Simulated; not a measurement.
# Timings for C2H9AlSSi: PBE, CCSD(T) and more

C2H9AlSSi (SMILES C[SiH2]C[S][AlH2]) has 14 atoms, and is taken here as neutral and with spin multiplicity 1. A run at the CCSD(T)/def2-TZVPP level (314 basis functions) finished in 18 min, on 4 threads of an Arm Neoverse V1.

Neighbour distances include: Al–S 2.18 Å, C–S 1.85 Å, Si–C 1.86 to 1.89 Å, Si–H 1.49 Å. Single points, run with an electronic-structure code. Hardware for each run: 4 threads of an Arm Neoverse V1.

| Method | Basis | Energy (hartree) | Correlation energy (hartree) | HOMO–LUMO gap (eV) | Dipole (D) | Wall time | Notes |
| --- | --- | --- | --- | --- | --- | --- | --- |
| PBE-D4 | def2-TZVPP (314 functions) | −1011.25178 | – | 3.75 | 1.25 | 4.1 s | also forces |
| r²SCAN-D4 | def2-TZVPP (314 functions) | −1011.69472 | – | 4.36 | 1.30 | 8.0 s | also forces |
| B3LYP-D4 | def2-TZVPP (314 functions) | −1011.91453 | – | 5.27 | 1.20 | 9.0 s | also forces |
| PBE0-D4 | def2-TZVPP (314 functions) | −1011.35623 | – | 5.71 | – | 6.0 s |  |
| ωB97X-V | def2-TZVPP (314 functions) | −1011.65892 | – | 9.93 | – | 14 s |  |
| B2PLYP | def2-TZVPP (314 functions) | −1011.37571 | – | – | – | 11 s | 17 frozen orbitals |
| MP2 | def2-QZVPP (594 functions) | −1010.27006 | −0.79728 | – | – | 48 s | 17 frozen orbitals |
| CCSD(T) | def2-TZVPP (314 functions) | −1010.28791 | −0.84635 | – | – | 18 min | 17 frozen orbitals |

On like hardware and at like settings, r²SCAN-D4/def2-TZVPP took about 1.9 times as long as PBE-D4/def2-TZVPP, and B3LYP-D4/def2-TZVPP about 2.2 times. No ratio to PBE-D4/def2-TZVPP is drawn for the other higher levels, since the runs differ in settings.

The CCSD(T)/def2-TZVPP run was launched with `dft run in.yaml --threads 4 --pin off --events-out ev --progress --plain --max-ram 10444MiB`.

Each time is the wall time of a single run on a shared host, where other jobs can slow it. The times of the program are those of a development build of December 2026. Unless noted, its times include a search for a lower state from other starts. Results belong to these settings; their convergence is not shown here.
